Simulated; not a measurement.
# How long does CCSD(T) take for GaNH2OF2?

GaNH2OF2 (SMILES O[NH][Ga]([F])[F]) has 7 atoms, and is taken here as neutral and with spin multiplicity 1. A run at the CCSD(T)/def2-SVP level (98 basis functions) finished in 46 s, on 1 thread of an AMD EPYC (Zen 3). Every run below took under a minute.

Neighbour distances include: Ga–F 1.74 Å, Ga–N 1.82 Å, N–O 1.40 Å, O–H 0.97 Å. Single points, computed with an electronic-structure code. Each one ran with 1 thread of an AMD EPYC (Zen 3).

| Method | Basis | Energy (hartree) | Correlation energy (hartree) | Wall time | Notes |
| --- | --- | --- | --- | --- | --- |
| MP2 | def2-TZVPP (200 functions) | −2253.95743 | −1.17060 | 30 s | 13 frozen orbitals |
| CCSD(T) | def2-SVP (98 functions) | −2253.08042 | −0.96108 | 46 s | 13 frozen orbitals |

No ratio is drawn from the two times, since the runs differ in settings. A busy host probably lengthened the run of MP2/def2-TZVPP.

Another geometry was used too. Neighbour distances include: Ga–F 1.76 Å, Ga–N 1.96 Å, N–O 1.40 Å, O–H 0.97 Å. Single point, run with an electronic-structure code. Settings: def2-SVP (98 functions); no search from other starts. r²SCAN-D4 took 8.2 s on 1 thread of an AMD EPYC (Zen 3). Result: energy −2255.07817 hartree.

A busy host probably lengthened the run of r²SCAN-D4.

The CCSD(T)/def2-SVP run was launched with `dft run input.yaml --threads 1 --pin off --max-ram 2610MiB --events-out events.jsonl --progress --plain --runs-dir runs`.

Times are wall-clock times, each measured once on a shared host, where other jobs can slow it. The times of the program are those of a development build of December 2026. Unless noted, its times include a search for a lower state from other starts. The results hold for the settings shown, and need not be converged.
